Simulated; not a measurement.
# The cost of calculations on C2H2BSi

C2H2BSi has 6 atoms, and is taken here with a charge of +1 and with spin multiplicity 1. A run at the B3LYP-D4/def2-TZVPP level (163 basis functions) finished in 2.3 s, on 2 threads of an Arm Neoverse V1. Every run below took under ten seconds.

Neighbour distances: Si–C 1.70 to 1.71 Å, B–Si 2.42 Å, B–C 1.41 Å, C–H 1.09 Å. Single points, run with an electronic-structure code. Settings: def2-TZVPP (163 functions). Hardware for each run: 2 threads of an Arm Neoverse V1.

| Method | Energy (hartree) | HOMO–LUMO gap (eV) | Wall time |
| --- | --- | --- | --- |
| PBE-D4 | −390.95003 | – | 3.6 s |
| r²SCAN-D4 | −391.13449 | – | 8.0 s |
| B3LYP-D4 | −391.24836 | – | 2.3 s |
| PBE0-D4 | −390.95837 | 1.54 | 2.6 s |
| ωB97M-V | −391.13963 | – | 8.0 s |

At the same numerical settings on the same kind of machine, r²SCAN-D4 took about 2.2 times as long as PBE-D4, and ωB97M-V about 2.2 times.

The B3LYP-D4 run was launched with `dft run in.yaml --threads 2 --pin off --events-out ev --progress --plain --max-ram 4352MiB`.

Times are wall-clock times, each measured once on a host shared with other jobs, which makes it rough. The times of the program are those of a development build of December 2026. Unless noted, its times include a search for a lower state from other starts. Results belong to these settings; their convergence is not shown here.
